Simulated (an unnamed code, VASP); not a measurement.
# HfCd3 at 2 levels of theory: results, times and hardware

The system is a crystal of composition HfCd3. A run at the r²SCAN level (4 atoms, 7×7×7 k mesh) finished in 2.3 min in VASP, with 1 MPI rank on an Intel Xeon Platinum 8259CL (Cascade Lake).

Starting cell: 4 atoms, space group Pm-3m, edges of 4.249 Å, angles of 90°, 19.18 Å³ per atom. Relaxation of cell and atoms, computed with the unnamed code. Settings: plane waves to 420 eV with PAW; a 10×10×10 k mesh; no spin polarisation; PBEsol. Result: relaxed volume 20.15 Å³/atom, no gap.

Another cell: 4 atoms, space group Pm-3m, edges of 4.599 Å, angles of 90°, 24.32 Å³ per atom. Single point, computed with VASP 6.6.1. Settings: plane waves to 550 eV with PAW (Cd, Hf_pv); a 7×7×7 k mesh; no spin polarisation. r²SCAN took 2.3 min with 1 MPI rank on an Intel Xeon Platinum 8259CL (Cascade Lake). Result: no gap, pressure −9.8 GPa.

The time of r²SCAN includes a first step with PBE, which took 35 s.

Each step of the r²SCAN run was launched with `mpirun -np 1 vasp_std > vasp.out`.

Each time is the wall time of a single run on a shared host, where other jobs can slow it. The results hold for the settings shown, and need not be converged.
